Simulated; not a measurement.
# What r²SCAN and PBE0 cost for InBSiH3F

InBSiH3F (SMILES FB[SiH2][In]) has 7 atoms, and is taken here as neutral and with spin multiplicity 3, which need not be its ground state. A run at the PBE0/def2-TZVPD level (203 basis functions) took 62 s, on 1 thread of an Arm Neoverse V2.

Neighbour distances include: In–Si 2.79 Å, B–Si 2.00 Å, B–F 1.33 Å, Si–H 1.50 to 1.51 Å. Single point, computed with an electronic-structure code. Settings: def2-TZVPD (203 functions); unrestricted; core potential. PBE0 took 62 s on 1 thread of an Arm Neoverse V2. Result: energy −605.91201 hartree.

Another geometry was used too. Neighbour distances include: In–Si 2.85 Å, B–Si 1.89 Å, B–F 1.43 Å, Si–H 1.48 to 1.51 Å. Single point, run with an electronic-structure code. Settings: def2-SVP (87 functions); unrestricted; no search from other starts; core potential. r²SCAN-D4 took 7.8 s on 1 thread of an Arm Neoverse V2. Result: energy −605.87127 hartree.

The PBE0/def2-TZVPD run was launched with `dft run input.yaml --threads 1 --pin off --max-ram 2610MiB --events-out events.jsonl --progress --plain --runs-dir runs`.

Times are wall-clock times, each measured once on a shared host, where other jobs can slow it. The program was a development build of December 2026, and later builds may differ in speed. Unless noted, its times include a search for a lower state from other starts. Results belong to these settings; their convergence is not shown here.
